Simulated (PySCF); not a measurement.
# SiH6O6 at 2 levels of theory: results, times and hardware

SiH6O6 (SMILES O[Si-2](O)(O)(O)(O)O) has 13 atoms, and is taken here with a charge of −2 and with spin multiplicity 1. An NMR calculation at the PBE0/pcSseg-1 level (156 basis functions) finished in 59 s in PySCF, on 1 thread of an Intel Xeon at 2.5 GHz. Every run below took under five minutes.

Neighbour distances: Si–O 1.83 Å, O–H 0.97 Å. NMR calculations, computed with PySCF 2.14.0 (with in-house routines). Settings: pcSseg-1 (156 functions); density fitting. Each one ran with 1 thread of an Intel Xeon at 2.5 GHz.

| Method | Mean H shielding (ppm) | HOMO–LUMO gap (eV) | Wall time | Notes |
| --- | --- | --- | --- | --- |
| KT2 | 30.89 | 5.14 | 56 s |  |
| PBE0 | 30.81 | 7.77 | 59 s | also field gradients and fields on a grid |

No ratio is drawn from the two times, since the runs differ in settings.

Times are wall-clock times, each measured once on a shared host, where other jobs can slow it. The results hold for the settings shown, and need not be converged.
